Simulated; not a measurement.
# CH6O3STi at 2 levels of theory: results, times and hardware

CH6O3STi has 12 atoms, and is taken here with a charge of +1 and with spin multiplicity 2. A run at the B2GP-PLYP/6-31G level (88 basis functions) finished in 13 s, on 4 threads of an Arm Neoverse V1.

Neighbour distances include: Ti–S 2.30 Å, Ti–O 1.77 to 1.78 Å, C–S 1.83 Å, O–H 0.96 Å. Single point, computed with an electronic-structure code. Settings: def2-SVPD (198 functions); unrestricted. PBE0 took 12 s on 2 threads of an Intel Xeon 6975P-C (Granite Rapids). Result: energy −1513.90510 hartree.

Another geometry was used too. Neighbour distances include: Ti–S 2.30 Å, Ti–O 1.78 to 1.80 Å, C–S 1.82 Å, O–H 0.96 Å. Single point with forces, computed with an electronic-structure code. Settings: 6-31G (88 functions); unrestricted. B2GP-PLYP (14 frozen orbitals) took 13 s on 4 threads of an Arm Neoverse V1. Result: energy −1513.83925 hartree.

The B2GP-PLYP/6-31G run was launched with `dft run in.yaml --threads 4 --pin off --events-out ev --progress --plain --max-ram 11315MiB`.

Each time is the wall time of a single run on a host shared with other jobs, which makes it rough. The program was a development build of December 2026, and later builds may differ in speed. Unless noted, its times include a search for a lower state from other starts. Results belong to these settings; their convergence is not shown here.
